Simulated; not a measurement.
# BSiH3SO at 6 levels of theory: results, times and hardware

BSiH3SO has 7 atoms, and is taken here as neutral and with spin multiplicity 1. A run at the CCSD(T)/def2-TZVPP level (188 basis functions) finished in 48 s, on 2 threads of an Arm Neoverse V1. Every run below took under a minute.

Neighbour distances include: Si–S 2.28 Å, Si–O 2.01 Å, B–S 1.75 Å, B–O 1.42 Å. Single points, run with an electronic-structure code. Settings: def2-TZVPP (188 functions). Hardware for each run: 2 threads of an Arm Neoverse V1.
- PBE-D4: 2.2 s; energy −789.23648 hartree
- r²SCAN-D4: 5.5 s; energy −789.56224 hartree
- B3LYP-D4: 2.9 s; energy −789.72411 hartree
- PBE0-D4: 3.2 s; energy −789.29888 hartree, HOMO–LUMO gap 4.86 eV
- ωB97M-V: 10 s; energy −789.59848 hartree
- CCSD(T) (12 frozen orbitals): 48 s; energy −788.55354 hartree, correlation energy −0.68833 hartree

On like hardware and at like settings, r²SCAN-D4 took about 2.5 times as long as PBE-D4, ωB97M-V about 4.5 times and CCSD(T) about 22 times.

The CCSD(T) run was launched with `dft run in.yaml --threads 2 --pin off --events-out ev --progress --plain --max-ram 4352MiB`.

Each time is the wall time of a single run on a shared host, where other jobs can slow it. The times of the program are those of a development build of December 2026. Unless noted, its times include a search for a lower state from other starts. Results belong to these settings; their convergence is not shown here.
